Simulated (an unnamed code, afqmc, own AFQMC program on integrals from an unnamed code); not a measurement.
# Timings for CHAlB: PBE, CCSDT(Q) and more

CHAlB has 4 atoms, and is taken here as neutral and with spin multiplicity 2. A run at the CCSDT(Q)/cc-pVDZ level (51 basis functions) finished in 68 s in the unnamed code, on 1 thread of an Intel Xeon at 2.6 GHz.

Neighbour distances: Al–C 1.88 Å, Al–B 2.27 Å, B–C 1.41 Å, C–H 1.08 Å. Single points, computed with the unnamed code. Settings: unrestricted.

| Method | Basis | Energy (hartree) | Correlation energy (hartree) | Wall time | Hardware | Notes |
| --- | --- | --- | --- | --- | --- | --- |
| PBE | cc-pVDZ (51 functions) | −305.60752 | – | 1.5 s | 1 thread, Intel Xeon at 2.6 GHz |  |
| r²SCAN | cc-pVDZ (51 functions) | −305.76652 | – | 4.1 s | 1 thread, Arm Neoverse V2 |  |
| HF | cc-pVDZ (51 functions) | −304.91157 | – | 1.7 s | 1 thread, Intel Xeon at 2.6 GHz |  |
| B3LYP | cc-pVDZ (51 functions) | −305.85678 | – | 2.2 s | 1 thread, Intel Xeon at 2.6 GHz |  |
| CAM-B3LYP | cc-pVDZ (51 functions) | −305.78461 | – | 3.0 s | 1 thread, Intel Xeon at 2.6 GHz |  |
| PBE0 | cc-pVDZ (51 functions) | −305.63364 | – | 2.5 s | 1 thread, Arm Neoverse V2 |  |
| B2PLYP | cc-pVDZ (51 functions) | −305.64179 | – | 4.5 s | 1 thread, Intel Xeon at 2.6 GHz | 7 frozen orbitals |
| RPA@PBE | cc-pVDZ (51 functions) | −305.32219 | −0.44389 | 2.3 s | 1 thread, Intel Xeon at 2.6 GHz | 7 frozen orbitals |
| CCSDT | STO-3G (20 functions) | −301.32536 | −0.17309 | 31 s | 1 thread, Intel Xeon at 2.6 GHz | no frozen orbitals; also forces |
| CCSDT(Q) | cc-pVDZ (51 functions) | −305.19886 | −0.28729 | 68 s | 1 thread, Intel Xeon at 2.6 GHz | 7 frozen orbitals |

No ratio to PBE/cc-pVDZ is drawn for the higher levels, because of different hardware or settings or searches for a lower state. ⟨S²⟩ of the unrestricted determinant reaches 1.45, against 0.75 for a pure spin state. The T1 diagnostic reaches 0.096, so coupled cluster is less dependable here than usual.

The geometry is the same as above. Single point, run with afqmc (an in-house AFQMC program). Settings: cc-pVDZ (51 functions); unrestricted; 11 correlated electrons; integrals made beforehand. AFQMC/HF (phaseless, with the HF trial state; statistical error 3.05 millihartree) result: energy −305.19415 hartree.

Another geometry was used too. Neighbour distances: Al–C 2.04 Å, Al–B 1.98 Å, B–C 1.37 Å, C–H 1.08 Å. Single point, run with the unnamed code. Settings: def2-TZVPP (118 functions); unrestricted. CCSD(T) (7 frozen orbitals) took 12 s on 2 threads of an Arm Neoverse V2. Result: energy −305.27786 hartree, correlation energy −0.33947 hartree.

⟨S²⟩ of the unrestricted determinant reaches 1.11, against 0.75 for a pure spin state. The T1 diagnostic reaches 0.069, so coupled cluster is less dependable here than usual.

The CCSDT(Q)/cc-pVDZ run was launched with `dft run in.yaml --threads 1 --pin off --events-out ev --progress --plain --max-ram 2393MiB`.

Each time is the wall time of a single run on a host shared with other jobs, which makes it rough. The times of the unnamed code are those of a development build of December 2026. Unless noted, its times include a search for a lower state from other starts. Results belong to these settings; their convergence is not shown here.
